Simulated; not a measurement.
# Timings for CH6GaInSi: PBE0, CCSD(T) and more

CH6GaInSi has 10 atoms, and is taken here as neutral and with spin multiplicity 1. A run at the CCSD(T)/def2-SVP level (120 basis functions) took 13 s, on 2 threads of an Intel Xeon Platinum 8375C (Ice Lake).

Neighbour distances include: In–Ga 2.87 Å, In–Si 2.95 Å, Ga–Si 2.70 Å, Si–C 1.89 Å. Single points, run with an electronic-structure code. Settings: core potential. Each one ran with 2 threads of an Intel Xeon Platinum 8375C (Ice Lake).

| Method | Basis | Energy (hartree) | Correlation energy (hartree) | HOMO–LUMO gap (eV) | Dipole (D) | Wall time | Notes |
| --- | --- | --- | --- | --- | --- | --- | --- |
| PBE0 | def2-TZVPD (244 functions) | −2445.79309 | – | 2.85 | 1.16 | 10 s | also forces |
| MP2 | def2-TZVPP (255 functions) | −2443.57517 | −0.81725 | – | – | 9.3 s | 19 frozen orbitals |
| CCSD(T) | def2-SVP (120 functions) | −2442.96465 | −0.60916 | – | – | 13 s | 19 frozen orbitals |

No ratio to PBE0/def2-TZVPD is drawn for MP2/def2-TZVPP or CCSD(T)/def2-SVP, since the runs differ in settings.

The CCSD(T)/def2-SVP run was launched with `dft run input.yaml --threads 2 --pin off --max-ram 4350MiB --events-out events.jsonl --progress --plain --runs-dir runs`.

Times are wall-clock times, each measured once on a shared host, where other jobs can slow it. The times of the program are those of a development build of December 2026. Unless noted, its times include a search for a lower state from other starts. Results belong to these settings; their convergence is not shown here.
